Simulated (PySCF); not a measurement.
# CH3F2NS: results and run times by method

CH3F2NS (SMILES F.F.N=C=S) has 8 atoms, and is taken here as neutral and with spin multiplicity 1. An NMR calculation at the PBE0/pcSseg-2 level (229 basis functions) took 35 s in PySCF, on 1 thread of an Arm Neoverse V1.

Neighbour distances: C–S 1.56 Å, C–N 1.21 Å, F–H 0.94 to 0.96 Å, N–H 1.02 Å. No bond of normal length joins CHNS, HF and HF, which come within 1.70 Å. TDDFT calculation with polarisability, computed with PySCF 2.14.0 (with in-house routines). Settings: def2-SVPD (137 functions); density fitting. CAM-B3LYP (6 singlets and 2 triplets) took 15 s on 1 thread of an Arm Neoverse V1. Result: lowest singlet excitation 4.18 eV, HOMO–LUMO gap 8.52 eV.

The geometry is the same as above. NMR calculation with field gradients, computed with PySCF 2.14.0 (with in-house routines). Settings: pcSseg-2 (229 functions); density fitting. PBE0 took 35 s on 1 thread of an Arm Neoverse V1. Result: mean C shielding 8.8 ppm, mean H shielding 24.30 ppm, HOMO–LUMO gap 6.20 eV.

Each time is the wall time of a single run on a shared host, where other jobs can slow it. Results belong to these settings; their convergence is not shown here.
